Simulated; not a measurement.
How long does RPA@PBE take for Cu2Br?

Cu2Br has 3 atoms, and is taken here with a charge of +1 and with spin multiplicity 5, which need not be its ground state. A run at the RPA@PBE/def2-TZVP level (138 basis functions) took 23 s, on 4 threads of an Arm Neoverse V2, building on an earlier run.

Neighbour distances: Cu–Br 2.48 Å. Single points, run with an electronic-structure code. Settings: unrestricted; no search from other starts. Hardware for each run: 4 threads of an Arm Neoverse V2.

Method        Basis                      Energy (hartree)  Correlation energy (hartree)  Wall time  Notes
BLYP-D4       def2-TZVP (138 functions)  −5855.02816       –                             33 s       started from an earlier run
PBE-D4        def2-TZVP (138 functions)  −5853.92205       –                             19 s       started from an earlier run
r²SCAN-D4     def2-TZVP (138 functions)  −5854.75558       –                             16 s       started from an earlier run
HF            STO-3G (54 functions)      −5785.57645       –                             2.7 s
CAM-B3LYP-D4  def2-TZVP (138 functions)  −5855.11798       –                             9.0 s      started from an earlier run
PBE0-D4       def2-TZVP (138 functions)  −5854.01223       –                             7.5 s      started from an earlier run
r²SCAN0-D4    def2-TZVP (138 functions)  −5854.66770       –                             15 s       started from an earlier run
PBE-QIDH      def2-TZVP (138 functions)  −5853.12384       –                             9.5 s      27 frozen orbitals; started from an earlier run
RPA@PBE       def2-TZVP (138 functions)  −5851.24873       −1.57785                      23 s       27 frozen orbitals; started from an earlier run

No ratio to PBE-D4/def2-TZVP is drawn for the higher levels, because of a start from an earlier run.

The RPA@PBE/def2-TZVP run was launched with:
    dft run in.yaml --threads 4 --pin off --events-out ev --progress --plain --max-ram 3916MiB

Times are wall-clock times, each measured once on a shared host, where other jobs can slow it. The times of the program are those of a development build of December 2026. The results hold for the settings shown, and need not be converged.
